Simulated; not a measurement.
# How long does r²SCAN take for C2H5LiO?

C2H5LiO has 9 atoms, and is taken here as neutral and with spin multiplicity 1. A run at the r²SCAN-D4/def2-SVP level (76 basis functions) needed 2.0 s, on 1 thread of an Arm Neoverse V2. Every run below took under ten seconds.

Neighbour distances include: C–O 1.37 Å, C–C 1.32 Å, Li–O 1.87 Å, Li–C 2.47 to 2.48 Å. Single points, run with an electronic-structure code. Each run used 1 thread of an Arm Neoverse V2.

| Method | Basis | Energy (hartree) | Wall time | Notes |
| --- | --- | --- | --- | --- |
| r²SCAN-D4 | def2-SVP (76 functions) | −161.67506 | 2.0 s | no search from other starts |
| HF | STO-3G (25 functions) | −158.83995 | 0.14 s |  |

No ratio is drawn from the two times, since the runs differ in settings.

The r²SCAN-D4/def2-SVP run was launched with `dft run input.yaml --threads 1 --pin off --max-ram 2610MiB --events-out events.jsonl --progress --plain --runs-dir runs`.

Each time is the wall time of a single run on a shared host, where other jobs can slow it. The program was a development build of December 2026, and later builds may differ in speed. Unless noted, its times include a search for a lower state from other starts. Results belong to these settings; their convergence is not shown here.
